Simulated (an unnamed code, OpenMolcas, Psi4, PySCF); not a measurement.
# What PBE cost for GeH2OCl

GeH2OCl has 5 atoms, and is taken here with a charge of +1 and with spin multiplicity 1.

Neighbour distances: Ge–Cl 2.14 Å, Ge–O 1.78 Å, Ge–H 1.53 Å. Single points, computed with the unnamed code. Settings: def2-SVPD (104 functions). Each run used 1 thread of an Intel Xeon Platinum 8259CL (Cascade Lake).

| Method | Energy (hartree) | Correlation energy (hartree) | HOMO–LUMO gap (eV) | Wall time | Notes |
| --- | --- | --- | --- | --- | --- |
| PBE | −2612.13362 | – | – | 18 s |  |
| SVWN5 | −2607.53168 | – | – | 12 s |  |
| r²SCAN | −2612.62754 | – | – | 39 s |  |
| HF | −2609.93936 | – | 7.10 | 16 s |  |
| B3LYP | −2612.74902 | – | 1.37 | 20 s |  |
| HSE06 | −2612.17864 | – | 0.96 | 27 s |  |
| ωB97M-V | −2612.50938 | – | 5.22 | 2.3 min |  |
| PBE-QIDH | −2611.70032 | – | – | 41 s | 15 frozen orbitals |
| MP2 | −2610.45476 | −0.51540 | – | 37 s | 15 frozen orbitals |
| RPA@PBE0 | −2610.72330 | −0.85440 | – | 65 s | 15 frozen orbitals |

No ratio to PBE is drawn for the higher levels, because of searches for a lower state.

The geometry is the same as above. Single points, run with Psi4 1.11. Settings: def2-SVPD (104 functions). Hardware for each run: 1 thread of an Intel Xeon Platinum 8259CL (Cascade Lake).

| Method | Energy (hartree) | Correlation energy (hartree) | HOMO–LUMO gap (eV) | Notes |
| --- | --- | --- | --- | --- |
| HF | −2609.93936 | – | 7.10 | also forces |
| HSE06 | −2612.20767 | – | 0.96 |  |
| DSD-PBEP86 | −2611.36905 | – | – | 15 frozen orbitals; density fitting for correlation |
| MP2 | −2610.45476 | −0.51540 | – | 15 frozen orbitals |
| MP3 | −2610.47499 | −0.53563 | – | 15 frozen orbitals |

No ratio to HF is drawn for the higher levels, since the runs differ in settings.

The geometry is the same as above. Single points, run with OpenMolcas 26.06. Settings: def2-SVPD (104 functions). Each one ran with 1 thread of an Intel Xeon 6975P-C (Granite Rapids).

| Method | Energy (hartree) | Correlation energy (hartree) | HOMO–LUMO gap (eV) | Notes |
| --- | --- | --- | --- | --- |
| PBE | −2612.13362 | – | 0.50 |  |
| HF | −2609.93936 | – | 7.10 |  |
| B3LYP | −2612.74901 | – | 1.37 |  |
| B2PLYP | −2612.10897 | – | – | 15 frozen orbitals |
| MP2 | −2610.45476 | −0.51540 | – | 15 frozen orbitals |

The geometry is the same as above. Single points, computed with PySCF 2.14.0. Settings: def2-SVPD (104 functions). Each one ran with 1 thread of an AMD EPYC (Zen 3).

| Method | Energy (hartree) | HOMO–LUMO gap (eV) | Notes |
| --- | --- | --- | --- |
| PBE0 | −2612.18767 | 1.70 |  |
| B2PLYP | −2612.10897 | – | 15 frozen orbitals |

With matching settings and hardware, B2PLYP took about as long as PBE0.

The MP3 run was launched with `psi4 -n 1 clgeh2o.in clgeh2o.out`.

Times are wall-clock times, each measured once on a host shared with other jobs, which makes it rough. The times of the unnamed code are those of a development build of December 2026. Unless noted, its times include a search for a lower state from other starts. Results belong to these settings; their convergence is not shown here.
